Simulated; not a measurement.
Timings for C3H10OSSi2: r²SCAN, CCSD(T) and more

C3H10OSSi2 (SMILES S[SiH2]O[SiH2]C1CC1) has 17 atoms, and is taken here as neutral and with spin multiplicity 1. A run at the CCSD(T)/def2-SVP level (160 basis functions) needed 35 s, on 4 threads of an Arm Neoverse V1.

Neighbour distances include: Si–S 2.16 Å, Si–O 1.65 to 1.67 Å, Si–C 1.86 Å, C–C 1.50 to 1.52 Å. Single points, computed with an electronic-structure code. Each run used 4 threads of an Arm Neoverse V1.

Method   Basis                       Energy (hartree)  Correlation energy (hartree)  Wall time  Notes
MP2      def2-TZVPP (390 functions)  −1171.06460       −1.16137                      12 s       19 frozen orbitals
CCSD(T)  def2-SVP (160 functions)    −1170.36298       −1.03305                      35 s       19 frozen orbitals

No ratio is drawn from the two times, since the runs differ in settings.

Another geometry was used too. Neighbour distances include: Si–S 2.14 Å, Si–O 1.61 to 1.63 Å, Si–C 1.88 Å, C–C 1.49 to 1.51 Å. Single point, run with an electronic-structure code. Settings: def2-SVP (160 functions); no search from other starts. r²SCAN-D4 took 2.6 s on 4 threads of an Arm Neoverse V1. Result: energy −1172.17183 hartree.

The CCSD(T)/def2-SVP run was launched with:
    dft run input.yaml --threads 4 --pin off --max-ram 7830MiB --events-out events.jsonl --progress --plain --runs-dir runs

Times are wall-clock times, each measured once on a host shared with other jobs, which makes it rough. The times of the program are those of a development build of December 2026. Unless noted, its times include a search for a lower state from other starts. Results belong to these settings; their convergence is not shown here.
